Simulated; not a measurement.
# CH3AlFGe: results and run times by method

CH3AlFGe (SMILES [CH2]=[Ge]=[Al-2][F].[H+]) has 7 atoms, and is taken here with a charge of −1 and with spin multiplicity 1. A run at the r²SCAN-D4/def2-SVPD level (129 basis functions) needed 2.5 s, on 2 threads of an AMD EPYC 7R43 (Zen 3). Every run below took under ten seconds.

Neighbour distances: Al–Ge 2.53 Å, Ge–C 1.85 Å, Al–F 1.72 Å, C–H 1.08 to 1.09 Å. No bond of normal length joins CH2AlFGe and H, which come within 2.01 Å. Single points, run with an electronic-structure code. Hardware for each run: 2 threads of an AMD EPYC 7R43 (Zen 3).
- r²SCAN-D4 (def2-SVPD, 129 functions; no search from other starts): 2.5 s; energy −2458.68807 hartree
- HF (STO-3G, 40 functions): 0.26 s; energy −2427.63236 hartree

No cost ratio is given, since the runs differ in settings.

The r²SCAN-D4/def2-SVPD run was launched with `dft run input.yaml --threads 2 --pin off --max-ram 4350MiB --events-out events.jsonl --progress --plain --runs-dir runs`.

Times are wall-clock times, each measured once on a host shared with other jobs, which makes it rough. The times of the program are those of a development build of December 2026. Unless noted, its times include a search for a lower state from other starts. Results belong to these settings; their convergence is not shown here.
